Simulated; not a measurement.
# How long does PBE0 take for Si3H6O9?

Si3H6O9 has 18 atoms, and is taken here with a charge of −1 and with spin multiplicity 2. A run at the PBE0-D4/def2-TZVP level (426 basis functions) took 50 s, on 4 threads of an Arm Neoverse V1. Every run below took under five minutes.

Neighbour distances: Si–O 1.62 to 1.72 Å, O–O 1.48 to 1.60 Å, Si–H 1.48 Å, O–H 0.97 to 0.99 Å. Single points, computed with an electronic-structure code. Settings: def2-TZVP (426 functions); unrestricted; no search from other starts. Hardware for each run: 4 threads of an Arm Neoverse V1.
- PBE-D4 (started from an earlier run): 22 s; energy −1548.62083 hartree
- PBE0-D4: 50 s; energy −1548.65709 hartree
- r²SCAN0-D4 (started from an earlier run): 62 s; energy −1549.21377 hartree

No ratio to PBE-D4 is drawn for PBE0-D4 or r²SCAN0-D4, because of different settings or a start from an earlier run. The highest filled level lies above zero in at least one run, where the extra charge is then held only by the finite basis.

The PBE0-D4 run was launched with `dft run in.yaml --threads 4 --pin off --events-out ev --progress --plain --max-ram 6963MiB`.

Times are wall-clock times, each measured once on a shared host, where other jobs can slow it. The times of the program are those of a development build of December 2026. Results belong to these settings; their convergence is not shown here.
